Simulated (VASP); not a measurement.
# What PBE and r²SCAN cost for NaVN2H8F6

The system is a crystal of composition NaVN2H8F6. A run at the r²SCAN level (18 atoms, 5×5×5 k mesh) finished in 12 min in VASP, with 1 MPI rank on an Intel Xeon Platinum 8375C (Ice Lake).

Cell: 18 atoms, space group Fm-3m, edges of 6.068 Å, angles of 60°, 8.78 Å³ per atom. Single points with forces, stress, populations and field gradients, computed with VASP 6.6.1. Settings: a 5×5×5 k mesh; spin-polarised.

| Method | Basis | Gap (eV) | Pressure (GPa) | Largest force (eV/Å) | Net moment (μB) | Wall time | Hardware |
| --- | --- | --- | --- | --- | --- | --- | --- |
| PBE | PAW (F, H, N, Na_pv, V_sv), 520 eV | none | −1.4 | 0.227 | 2.00 | 7.0 min | 1 MPI rank, Intel Xeon Platinum 8488C (Sapphire Rapids) |
| r²SCAN | PAW (F, H, N, Na_pv, V_sv), 580 eV | none | −5.1 | 0.311 | 2.00 | 12 min | 1 MPI rank, Intel Xeon Platinum 8375C (Ice Lake) |

No cost ratio is given, since the runs differ in hardware and settings. The time of r²SCAN includes a first step with PBE, which took 3.7 min.

Each step of the r²SCAN run was launched with `mpirun -np 1 vasp_std > vasp.out`.

Each time is the wall time of a single run on a shared host, where other jobs can slow it. The results hold for the settings shown, and need not be converged.
